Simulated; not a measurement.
What PBE and CCSDT(Q) cost for BSiNH

BSiNH has 4 atoms, and is taken here with a charge of +1 and with spin multiplicity 1. A run at the CCSDT(Q)/cc-pVDZ level (51 basis functions) needed 1.7 min, on 1 thread of an Arm Neoverse V1.

Neighbour distances: Si–N 1.71 Å, B–N 1.26 Å, Si–H 1.53 Å. Single points, computed with an electronic-structure code. Settings: cc-pVDZ (51 functions). Each one ran with 1 thread of an Arm Neoverse V1.

Method          Energy (hartree)  Correlation energy (hartree)  Wall time  Notes
PBE             −369.01966        –                             5.5 s      unrestricted
r²SCAN          −369.20120        –                             11 s       unrestricted; also forces
HF              −368.28812        –                             1.7 s      unrestricted
B3LYP           −369.29433        –                             4.7 s      unrestricted
BHLYP           −369.23373        –                             4.6 s      unrestricted
ωB97M-V         −369.22527        –                             22 s       unrestricted; also forces
PBE-QIDH        −368.92055        –                             8.0 s      7 frozen orbitals; unrestricted
MP2             −368.51069        −0.35169                      1.1 s      7 frozen orbitals; also forces
RPA@PBE         −368.72011        −0.46386                      6.5 s      7 frozen orbitals; unrestricted
SC-NEVPT2(8,8)  −368.53077        –                             21 s       frozen core
CCSD(T)         −368.58359        −0.29548                      16 s       7 frozen orbitals; unrestricted; also forces
CCSDT(Q)        −368.58705        −0.29894                      1.7 min    7 frozen orbitals; unrestricted

No ratio to PBE is drawn for the higher levels, because of different settings or searches for a lower state. ⟨S²⟩ of the unrestricted determinant reaches 1.04, against 0.00 for a pure spin state. CCSDT(Q) lies 3.46 millihartree below CCSD(T).

The CCSDT(Q) run was launched with:
    dft run in.yaml --threads 1 --pin off --events-out ev --progress --plain --max-ram 2393MiB

Each time is the wall time of a single run on a shared host, where other jobs can slow it. The program was a development build of December 2026, and later builds may differ in speed. Unless noted, its times include a search for a lower state from other starts. Results belong to these settings; their convergence is not shown here.
